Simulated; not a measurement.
# How long does CCSD(T) take for C4H8OSSe?

C4H8OSSe (SMILES COC(=S)C[Se]C) has 15 atoms, and is taken here as neutral and with spin multiplicity 1. A run at the CCSD(T)/def2-SVP level (160 basis functions) finished in 67 s, on 4 threads of an Arm Neoverse V1. Every run below took under five minutes.

Neighbour distances include: C–Se 1.96 to 1.99 Å, C–S 1.65 Å, C–O 1.33 to 1.42 Å, C–C 1.50 Å. Single points, run with an electronic-structure code. Hardware for each run: 4 threads of an Arm Neoverse V1.

| Method | Basis | Energy (hartree) | Correlation energy (hartree) | Wall time | Notes |
| --- | --- | --- | --- | --- | --- |
| MP2 | def2-TZVPP (357 functions) | −3029.80963 | −1.36405 | 14 s | 19 frozen orbitals |
| CCSD(T) | def2-SVP (160 functions) | −3028.95019 | −1.20599 | 67 s | 19 frozen orbitals |

No cost ratio is given, since the runs differ in settings.

Another geometry was used too. Neighbour distances include: C–Se 1.95 to 1.97 Å, C–S 1.63 Å, C–O 1.32 to 1.41 Å, C–C 1.49 Å. Single point, computed with an electronic-structure code. Settings: def2-SVP (160 functions); no search from other starts. r²SCAN-D4 took 2.5 s on 4 threads of an Arm Neoverse V1. Result: energy −3031.43672 hartree.

The CCSD(T)/def2-SVP run was launched with `dft run input.yaml --threads 4 --pin off --max-ram 7830MiB --events-out events.jsonl --progress --plain --runs-dir runs`.

Times are wall-clock times, each measured once on a host shared with other jobs, which makes it rough. The times of the program are those of a development build of December 2026. Unless noted, its times include a search for a lower state from other starts. Results belong to these settings; their convergence is not shown here.
